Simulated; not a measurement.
What HF and r²SCAN cost for CHBrFSi

CHBrFSi (SMILES FC=[Si-]Br) has 5 atoms, and is taken here with a charge of −1 and with spin multiplicity 1. A run at the r²SCAN-D4/def2-SVPD level (116 basis functions) needed 1.8 s, on 2 threads of an Arm Neoverse V2. Every run below took under ten seconds.

Neighbour distances: Si–Br 2.54 Å, Si–C 1.77 Å, C–F 1.41 Å, C–H 1.09 Å. Single points, run with an electronic-structure code. Hardware for each run: 2 threads of an Arm Neoverse V2.

Method     Basis                      Energy (hartree)  Wall time  Notes
r²SCAN-D4  def2-SVPD (116 functions)  −3001.64013       1.8 s      no search from other starts
HF         STO-3G (38 functions)      −2966.11584       0.14 s

No ratio is drawn from the two times, since the runs differ in settings.

The r²SCAN-D4/def2-SVPD run was launched with:
    dft run input.yaml --threads 2 --pin off --max-ram 4350MiB --events-out events.jsonl --progress --plain --runs-dir runs

Times are wall-clock times, each measured once on a host shared with other jobs, which makes it rough. The times of the program are those of a development build of December 2026. Unless noted, its times include a search for a lower state from other starts. Results belong to these settings; their convergence is not shown here.
